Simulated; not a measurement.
SnIClF at 11 levels of theory: results, times and hardware

SnIClF (SMILES [F][Sn]([Cl])[I]) has 4 atoms, and is taken here as neutral and with spin multiplicity 2. A run at the CCSD(T)/def2-TZVPP level (173 basis functions) finished in 91 s, on 4 threads of an AMD EPYC 9R45 (Zen 5).

Neighbour distances: Sn–I 2.70 Å, Sn–Cl 2.33 Å, Sn–F 1.92 Å. Single points, computed with an electronic-structure code. Settings: unrestricted; core potential. Hardware for each run: 4 threads of an AMD EPYC 9R45 (Zen 5).

Method        Basis                       Energy (hartree)  Correlation energy (hartree)  Dipole (D)  Wall time  Notes
BLYP-D4       def2-TZVPP (173 functions)  −1072.12691       –                             –           1.1 s
revPBE-D4     def2-TZVPP (173 functions)  −1072.20571       –                             –           1.1 s
B97M-V        def2-TZVPP (173 functions)  −1072.05275       –                             –           3.1 s
r²SCAN-D4     def2-TZVPP (173 functions)  −1072.35620       –                             2.37        2.4 s      also forces
CAM-B3LYP-D4  def2-TZVPP (173 functions)  −1072.20591       –                             –           1.6 s
HSE06-D4      def2-TZVPP (173 functions)  −1071.98761       –                             –           1.4 s
PBE0-D4       def2-TZVPP (173 functions)  −1072.00190       –                             –           1.3 s
PBE-QIDH      def2-TZVPP (173 functions)  −1071.54794       –                             –           2.0 s      14 frozen orbitals
MP2           def2-QZVPP (291 functions)  −1070.80368       −1.65347                      –           4.1 s      14 frozen orbitals
RPA@PBE       def2-TZVPP (173 functions)  −1070.75786       −1.69831                      –           2.4 s      14 frozen orbitals
CCSD(T)       def2-TZVPP (173 functions)  −1070.36615       −1.23813                      –           91 s       14 frozen orbitals

No ratio to BLYP-D4/def2-TZVPP is drawn for the higher levels, because of different settings or searches for a lower state.

The CCSD(T)/def2-TZVPP run was launched with:
    dft run in.yaml --threads 4 --pin off --events-out ev --progress --plain --max-ram 10444MiB

Times are wall-clock times, each measured once on a host shared with other jobs, which makes it rough. The times of the program are those of a development build of December 2026. Unless noted, its times include a search for a lower state from other starts. Results belong to these settings; their convergence is not shown here.
